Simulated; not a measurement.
Rb4Cl3: results and run times by method

Rb4Cl3 has 7 atoms, and is taken here with a charge of +1 and with spin multiplicity 1. A run at the CCSD(T)/def2-SVP level (150 basis functions) needed 62 s, on 4 threads of an Arm Neoverse V1, building on an earlier run. Every run below took under five minutes.

Neighbour distances: Rb–Rb 4.44 to 4.50 Å, Rb–Cl 3.00 to 3.34 Å. Single points, run with an electronic-structure code. Settings: no search from other starts; core potential; started from an earlier run. Hardware for each run: 4 threads of an Arm Neoverse V1.

Method     Basis                      Energy (hartree)  Correlation energy (hartree)  HOMO–LUMO gap (eV)  Wall time  Notes
BLYP-D4    def2-TZVP (243 functions)  −1477.11939       –                             2.29                7.0 s
PBE-D4     def2-TZVP (243 functions)  −1476.67944       –                             2.53                7.0 s      also forces
r²SCAN-D4  def2-TZVP (243 functions)  −1477.23106       –                             3.64                13 s
B3LYP-D4   def2-TZVP (243 functions)  −1477.36183       –                             3.81                10 s
BHLYP-D4   def2-TZVP (243 functions)  −1477.10344       –                             5.85                9.5 s
PBE0-D4    def2-TZVP (243 functions)  −1476.79847       –                             4.39                9.0 s
MP2        def2-TZVP (243 functions)  −1474.87046       −0.85833                      –                   6.0 s      15 frozen orbitals
CCSD(T)    def2-SVP (150 functions)   −1474.23463       −0.67993                      –                   62 s       15 frozen orbitals

No ratio to PBE-D4/def2-TZVP is drawn for the higher levels, since the runs differ in settings.

The CCSD(T)/def2-SVP run was launched with:
    dft run in.yaml --threads 4 --pin off --events-out ev --progress --plain --max-ram 4787MiB

Each time is the wall time of a single run on a shared host, where other jobs can slow it. The program was a development build of December 2026, and later builds may differ in speed. The results hold for the settings shown, and need not be converged.
